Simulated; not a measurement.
# Timings for C4H4O: HF and r²SCAN

C4H4O (SMILES O=C=C1CC1) has 9 atoms, and is taken here as neutral and with spin multiplicity 1. A run at the r²SCAN-D4/def2-SVP level (90 basis functions) needed 5.1 s, on 1 thread of an AMD EPYC (Zen 3). Every run below took under ten seconds.

Neighbour distances: C–O 1.17 Å, C–C 1.27 to 1.49 Å, C–H 1.08 Å. Single points, computed with an electronic-structure code. Each run used 1 thread of an AMD EPYC (Zen 3).
- r²SCAN-D4 (def2-SVP, 90 functions; no search from other starts): 5.1 s; energy −229.67468 hartree
- HF (STO-3G, 29 functions): 0.48 s; energy −225.65804 hartree

No cost ratio is given, since the runs differ in settings.

The r²SCAN-D4/def2-SVP run was launched with `dft run input.yaml --threads 1 --pin off --max-ram 2610MiB --events-out events.jsonl --progress --plain --runs-dir runs`.

Each time is the wall time of a single run on a shared host, where other jobs can slow it. The times of the program are those of a development build of December 2026. Unless noted, its times include a search for a lower state from other starts. Results belong to these settings; their convergence is not shown here.
